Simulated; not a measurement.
CH4BrNaSi2 at 2 levels of theory: results, times and hardware

CH4BrNaSi2 (SMILES [Na][SiH]=C[SiH2]Br) has 9 atoms, and is taken here as neutral and with spin multiplicity 1. A run at the r²SCAN-D4/def2-SVP level (117 basis functions) finished in 2.2 s, on 2 threads of an Arm Neoverse V2. Every run below took under ten seconds.

Neighbour distances include: Si–Br 2.27 Å, Na–Si 2.73 Å, Si–C 1.79 to 1.84 Å, Si–H 1.47 to 1.48 Å. Single points, computed with an electronic-structure code. Each one ran with 2 threads of an Arm Neoverse V2.

Method     Basis                     Energy (hartree)  Wall time  Notes
r²SCAN-D4  def2-SVP (117 functions)  −3355.25666       2.2 s      no search from other starts
HF         STO-3G (54 functions)     −3315.40434       0.22 s

No cost ratio is given, since the runs differ in settings.

The r²SCAN-D4/def2-SVP run was launched with:
    dft run input.yaml --threads 2 --pin off --max-ram 4350MiB --events-out events.jsonl --progress --plain --runs-dir runs

Times are wall-clock times, each measured once on a host shared with other jobs, which makes it rough. The times of the program are those of a development build of December 2026. Unless noted, its times include a search for a lower state from other starts. Results belong to these settings; their convergence is not shown here.
